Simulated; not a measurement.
# How long does CCSD(T) take for CH5AlN?

CH5AlN has 8 atoms, and is taken here as neutral and with spin multiplicity 2. A run at the CCSD(T)/def2-TZVPP level (174 basis functions) finished in 92 s, on 2 threads of an Arm Neoverse V1. Every run below took under five minutes.

Neighbour distances include: Al–N 2.04 Å, Al–C 1.91 Å, C–N 1.48 Å, Al–H 1.59 Å. Single points, run with an electronic-structure code. Settings: def2-TZVPP (174 functions); unrestricted. Each one ran with 2 threads of an Arm Neoverse V1.

| Method | Energy (hartree) | Correlation energy (hartree) | Wall time | Notes |
| --- | --- | --- | --- | --- |
| PBE-D4 | −337.99635 | – | 3.0 s |  |
| r²SCAN-D4 | −338.17823 | – | 7.0 s |  |
| B3LYP-D4 | −338.29468 | – | 3.9 s |  |
| PBE0-D4 | −338.03152 | – | 3.9 s |  |
| ωB97M-V | −338.18941 | – | 13 s |  |
| CCSD(T) | −337.62277 | −0.49477 | 92 s | 7 frozen orbitals |

No ratio to PBE-D4 is drawn for the higher levels, because of different settings or searches for a lower state.

The CCSD(T) run was launched with `dft run in.yaml --threads 2 --pin off --events-out ev --progress --plain --max-ram 4352MiB`.

Each time is the wall time of a single run on a host shared with other jobs, which makes it rough. The program was a development build of December 2026, and later builds may differ in speed. Unless noted, its times include a search for a lower state from other starts. Results belong to these settings; their convergence is not shown here.
